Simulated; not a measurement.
# How long does r²SCAN take for KSiPHS?

KSiPHS (SMILES P1[Si]2[K][S]12) has 5 atoms, and is taken here as neutral and with spin multiplicity 2. A run at the r²SCAN-D4/def2-SVP level (83 basis functions) needed 15 s, on 1 thread of an Intel Xeon at 2.5 GHz (Skylake/Cascade Lake). Every run below took under a minute.

Neighbour distances include: K–S 2.98 Å, K–Si 3.15 Å, P–S 2.06 Å, Si–S 2.28 Å. Single points, computed with an electronic-structure code. Settings: unrestricted. Each one ran with 1 thread of an Intel Xeon at 2.5 GHz (Skylake/Cascade Lake).

| Method | Basis | Energy (hartree) | Wall time | Notes |
| --- | --- | --- | --- | --- |
| r²SCAN-D4 | def2-SVP (83 functions) | −1629.08148 | 15 s | no search from other starts |
| HF | STO-3G (41 functions) | −1609.33744 | 8.2 s |  |

No ratio is drawn from the two times, since the runs differ in settings. A busy host probably lengthened the run of HF/STO-3G.

The r²SCAN-D4/def2-SVP run was launched with `dft run input.yaml --threads 1 --pin off --max-ram 2610MiB --events-out events.jsonl --progress --plain --runs-dir runs`.

Times are wall-clock times, each measured once on a host shared with other jobs, which makes it rough. The program was a development build of December 2026, and later builds may differ in speed. Unless noted, its times include a search for a lower state from other starts. The results hold for the settings shown, and need not be converged.
